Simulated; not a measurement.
# How long does r²SCAN take for C5H5ClOSi?

C5H5ClOSi (SMILES O=CC1=C[SiH2]C=C1Cl) has 13 atoms, and is taken here as neutral and with spin multiplicity 1. A run at the r²SCAN-D4/def2-SVP level (145 basis functions) needed 7.8 s, on 2 threads of an Intel Xeon at 2.5 GHz (Skylake/Cascade Lake).

Neighbour distances include: C–Cl 1.73 Å, Si–C 1.88 to 1.89 Å, C–O 1.21 Å, C–C 1.34 to 1.47 Å. Single points, computed with an electronic-structure code. Hardware for each run: 2 threads of an Intel Xeon at 2.5 GHz (Skylake/Cascade Lake).
- r²SCAN-D4 (def2-SVP, 145 functions; no search from other starts): 7.8 s; energy −1017.76800 hartree, HOMO–LUMO gap 2.69 eV
- HF (STO-3G, 53 functions): 1.6 s; energy −1003.89289 hartree

No ratio is drawn from the two times, since the runs differ in settings.

The r²SCAN-D4/def2-SVP run was launched with `dft run input.yaml --threads 2 --pin off --max-ram 5220MiB --events-out events.jsonl --progress --plain --runs-dir runs`.

Each time is the wall time of a single run on a host shared with other jobs, which makes it rough. The times of the program are those of a development build of December 2026. Unless noted, its times include a search for a lower state from other starts. The results hold for the settings shown, and need not be converged.
